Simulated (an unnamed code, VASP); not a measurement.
OsBrCl at 6 levels of theory: results, times and hardware

The system is a slab of composition OsBrCl. A run at the HSE06 level (3 atoms, 6×6×1 k mesh) needed 5.5 min in the unnamed code, on 4 threads of an Arm Neoverse N1.

Cell: 3 atoms, edges of 3.716, 3.716 and 29.906 Å, angles of 90°, 90° and 120°. Single points with forces and stress, run with the unnamed code. Settings: no spin polarisation. Each run used 4 threads of an Arm Neoverse N1.

Method   Basis        k mesh   Gap (eV)  Largest force (eV/Å)  Wall time  Notes
PBE      PAW, 420 eV  12×12×1  1.29      0.091                 13 s       also bands on a path and fields on a grid
r²SCAN   PAW, 500 eV  12×12×1  1.75      0.000                 23 s       also bands on a path
HSE06    PAW, 420 eV  6×6×1    2.95      0.170                 5.5 min    also bands on a path and fields on a grid
LC-ωPBE  PAW, 420 eV  6×6×1    8.43      0.226                 3.7 min
PBE0     PAW, 420 eV  6×6×1    3.71      0.142                 5.6 min    also bands on a path

No ratio to PBE is drawn for the higher levels, since the runs differ in settings.

The cell is the same as above. Single points with forces and stress, run with VASP 6.6.1. Settings: plane waves to 520 eV with PAW (Br, Cl, Os); no spin polarisation.

Method  k mesh   Gap (eV)  Largest force (eV/Å)  Hardware
LDA     12×12×1  1.15      0.811                 1 MPI rank, Intel Xeon 6975P-C (Granite Rapids)
r²SCAN  12×12×1  1.74      0.079                 1 MPI rank, Intel Xeon 6975P-C (Granite Rapids)
HSE06   6×6×1    2.95      0.127                 1 MPI rank, Intel Xeon Platinum 8259CL (Cascade Lake)

From LDA to r²SCAN the gap goes from 1.15 to 1.74 eV.

Another structure of this composition, at the start: 3 atoms, edges of 3.561, 3.561 and 30.361 Å, angles of 90°, 90° and 120°. Relaxations of the atoms and part of the cell, run with the unnamed code. Settings: a 12×12×1 k mesh; no spin polarisation. Hardware for each run: 4 threads of an Arm Neoverse V1.

Method  Basis        Gap (eV)  Wall time
LDA     PAW, 420 eV  0.30      17 s
r²SCAN  PAW, 500 eV  0.62      43 s

No cost ratio is given, since the runs differ in settings.

Another structure of this composition, at the start: 3 atoms, edges of 3.541, 3.541 and 30.361 Å, angles of 90°, 90° and 120°. Relaxation of the atoms and part of the cell, computed with the unnamed code. Settings: plane waves to 420 eV with PAW; a 6×6×1 k mesh; no spin polarisation. HSE06 took 6.7 min on 4 threads of an Arm Neoverse V2. Result: gap 1.42 eV.

The HSE06 (unnamed code, single point) run was launched with:
    dft run input.yaml --threads 4 --pin off --max-ram 5529MiB --backend cpu --events-out ev --progress --plain --runs-dir out

Each time is the wall time of a single run on a shared host, where other jobs can slow it. The unnamed code was a development build of December 2026, and later builds may differ in speed. Gaps lie between the cell's highest filled and lowest empty level on the k mesh. The results hold for the settings shown, and need not be converged.
